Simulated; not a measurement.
# How long does CCSD(T) take for Li3N?

Li3N has 4 atoms, and is taken here with a charge of +1 and with spin multiplicity 2. A run at the CCSD(T)/def2-TZVPP level (88 basis functions) needed 2.4 s, on 4 threads of an Arm Neoverse V2, building on an earlier run.

Neighbour distances: Li–N 1.82 Å, Li–Li 3.15 Å. Single points, run with an electronic-structure code. Settings: unrestricted; no search from other starts; started from an earlier run. Each run used 4 threads of an Arm Neoverse V2.

| Method | Basis | Energy (hartree) | Correlation energy (hartree) | Wall time | Notes |
| --- | --- | --- | --- | --- | --- |
| BLYP-D4 | def2-TZVP (73 functions) | −77.13552 | – | 0.50 s |  |
| PBE-D4 | def2-TZVP (73 functions) | −77.00796 | – | 0.55 s | also forces |
| r²SCAN-D4 | def2-TZVP (73 functions) | −77.10053 | – | 1.8 s |  |
| B3LYP-D4 | def2-TZVP (73 functions) | −77.17030 | – | 0.50 s |  |
| LC-ωPBE | def2-TZVP (73 functions) | −77.06049 | – | 1.1 s |  |
| ωB97X-V | def2-TZVP (73 functions) | −77.10902 | – | 3.9 s |  |
| PBE-QIDH | def2-TZVP (73 functions) | −77.02059 | – | 0.55 s | 1 frozen orbital |
| MP2 | def2-TZVP (73 functions) | −76.95546 | −0.28699 | 0.15 s | 1 frozen orbital |
| RPA@PBE | def2-TZVP (73 functions) | −77.17179 | −0.51980 | 0.60 s | 1 frozen orbital |
| CCSD(T) | def2-TZVPP (88 functions) | −76.99039 | −0.32121 | 2.4 s | 1 frozen orbital |

No ratio to PBE-D4/def2-TZVP is drawn for the higher levels, since the runs differ in settings.

The CCSD(T)/def2-TZVPP run was launched with `dft run in.yaml --threads 4 --pin off --events-out ev --progress --plain --max-ram 3916MiB`.

Times are wall-clock times, each measured once on a shared host, where other jobs can slow it. The program was a development build of December 2026, and later builds may differ in speed. Results belong to these settings; their convergence is not shown here.
